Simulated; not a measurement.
# GaI3 at 9 levels of theory: results, times and hardware

GaI3 has 4 atoms, and is taken here with a charge of +1 and with spin multiplicity 2. A run at the CCSD(T)/def2-SVP level (110 basis functions) needed 82 s, on 2 threads of an Intel Xeon Platinum 8488C (Sapphire Rapids), building on an earlier run.

Neighbour distances: Ga–I 2.47 Å. Single points, run with an electronic-structure code. Settings: unrestricted; no search from other starts; core potential; started from an earlier run. Each one ran with 2 threads of an Intel Xeon Platinum 8488C (Sapphire Rapids).

| Method | Basis | Energy (hartree) | Correlation energy (hartree) | Wall time | Notes |
| --- | --- | --- | --- | --- | --- |
| LDA | def2-TZVP (198 functions) | −2813.54823 | – | 2.7 s |  |
| PBE-D4 | def2-TZVP (198 functions) | −2817.49965 | – | 5.5 s |  |
| B97M-V | def2-TZVP (198 functions) | −2817.39529 | – | 16 s |  |
| r²SCAN-D4 | def2-TZVP (198 functions) | −2818.15274 | – | 9.0 s |  |
| BHLYP-D4 | def2-TZVP (198 functions) | −2817.63902 | – | 20 s |  |
| PBE0-D4 | def2-TZVP (198 functions) | −2817.59960 | – | 13 s |  |
| r²SCAN0-D4 | def2-TZVP (198 functions) | −2818.03965 | – | 21 s |  |
| B2PLYP | def2-TZVP (198 functions) | −2816.93676 | – | 79 s | 21 frozen orbitals |
| CCSD(T) | def2-SVP (110 functions) | −2813.36479 | −0.56923 | 82 s | 21 frozen orbitals |

No ratio to PBE-D4/def2-TZVP is drawn for the higher levels, because of different settings or a start from an earlier run.

The CCSD(T)/def2-SVP run was launched with `dft run in.yaml --threads 2 --pin off --events-out ev --progress --plain --max-ram 4352MiB`.

Times are wall-clock times, each measured once on a shared host, where other jobs can slow it. The times of the program are those of a development build of December 2026. The results hold for the settings shown, and need not be converged.
